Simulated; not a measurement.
What PBEsol and r²SCAN cost for Pb31SbS32

The system is a supercell of composition Pb31SbS32 with a charge of +2 per cell. A run at the r²SCAN level (64 atoms, 1×1×1 shifted k mesh) finished in 15 s, on one NVIDIA GB300 GPU and 8 threads of an Arm Neoverse V2.

Cell: 64 atoms, edges of 11.800 Å, angles of 90°, 25.67 Å³ per atom. Single point with forces, populations and analysis of states, run with an electronic-structure code. Settings: plane waves to 500 eV with PAW; a 1×1×1 shifted k mesh; spin-polarised; symmetry off. r²SCAN took 15 s on one NVIDIA GB300 GPU and 8 threads of an Arm Neoverse V2. Result: gap 0.04 eV, largest force 0.028 eV/Å, net moment 0.70 μB.

Starting cell: 64 atoms, edges of 11.800 Å, angles of 90°, 25.67 Å³ per atom. Its atoms' positions may differ from those above. Relaxation of the atoms, run with an electronic-structure code. Further output: populations. Settings: plane waves to 420 eV with PAW; a 1×1×1 shifted k mesh; spin-polarised; symmetry off. PBEsol took 11 s on one NVIDIA GB300 GPU and 8 threads of an Arm Neoverse V2. Result: no gap.

The r²SCAN run was launched with:
    dft run in.yaml --threads 8 --pin off --max-ram 118750MiB --runs-dir r --events-out ev --progress --plain --backend cuda --devices 0,

Times are wall-clock times, each measured once on a shared host, where other jobs can slow it. Other jobs may have used the GPU too. The times of the program are those of a development build of December 2026. With spin, its times can include a search for a lower state. Gaps lie between the cell's highest filled and lowest empty level on the k mesh. The 1×1×1 mesh is coarse, and a denser one would cost more. Some runs may not have reached the lowest state. The results hold for the settings shown, and need not be converged.
